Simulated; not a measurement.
Si3N2H10 at 3 levels of theory: results, times and hardware

Si3N2H10 (SMILES N[SiH]([SiH3])N[SiH3]) has 15 atoms, and is taken here as neutral and with spin multiplicity 1. A run at the CCSD(T)/def2-SVP level (132 basis functions) finished in 9.6 s, on 2 threads of an Intel Xeon 6975P-C (Granite Rapids). Every run below took under a minute.

Neighbour distances: Si–Si 2.36 Å, Si–N 1.74 to 1.75 Å, Si–H 1.49 to 1.50 Å, N–H 1.02 Å. Single points, computed with an electronic-structure code. Each one ran with 2 threads of an Intel Xeon 6975P-C (Granite Rapids).

Method   Basis                       Energy (hartree)  Correlation energy (hartree)  Wall time  Notes
MP2      def2-TZVPP (328 functions)  −982.48923        −0.80807                      9.9 s      17 frozen orbitals
CCSD(T)  def2-SVP (132 functions)    −981.96714        −0.73822                      9.6 s      17 frozen orbitals

No ratio is drawn from the two times, since the runs differ in settings.

Another geometry was used too. Neighbour distances: Si–Si 2.31 Å, Si–N 1.73 to 1.74 Å, Si–H 1.46 to 1.48 Å, N–H 1.01 Å. Single point, computed with an electronic-structure code. Settings: def2-SVP (132 functions); no search from other starts. r²SCAN-D4 took 1.9 s on 2 threads of an Intel Xeon 6975P-C (Granite Rapids). Result: energy −983.54730 hartree, HOMO–LUMO gap 5.40 eV.

The CCSD(T)/def2-SVP run was launched with:
    dft run input.yaml --threads 2 --pin off --max-ram 5220MiB --events-out events.jsonl --progress --plain --runs-dir runs

Times are wall-clock times, each measured once on a shared host, where other jobs can slow it. The times of the program are those of a development build of December 2026. Unless noted, its times include a search for a lower state from other starts. Results belong to these settings; their convergence is not shown here.
